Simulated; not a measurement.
# The cost of calculations on C5H7N3

C5H7N3 (SMILES C=Cc1cnn(C)n1) has 15 atoms, and is taken here as neutral and with spin multiplicity 1. A run at the r²SCAN-D4/def2-SVP level (147 basis functions) finished in 1.9 s, on 4 threads of an Arm Neoverse V2. Every run below took under ten seconds.

Neighbour distances: N–N 1.31 Å, C–N 1.32 to 1.43 Å, C–C 1.33 to 1.44 Å, C–H 1.07 to 1.09 Å. Single points, run with an electronic-structure code. Hardware for each run: 4 threads of an Arm Neoverse V2.

| Method | Basis | Energy (hartree) | Wall time | Notes |
| --- | --- | --- | --- | --- |
| r²SCAN-D4 | def2-SVP (147 functions) | −358.48153 | 1.9 s | no search from other starts |
| HF | STO-3G (47 functions) | −352.24432 | 0.18 s |  |

No ratio is drawn from the two times, since the runs differ in settings.

The r²SCAN-D4/def2-SVP run was launched with `dft run input.yaml --threads 4 --pin off --max-ram 7830MiB --events-out events.jsonl --progress --plain --runs-dir runs`.

Times are wall-clock times, each measured once on a shared host, where other jobs can slow it. The times of the program are those of a development build of December 2026. Unless noted, its times include a search for a lower state from other starts. Results belong to these settings; their convergence is not shown here.
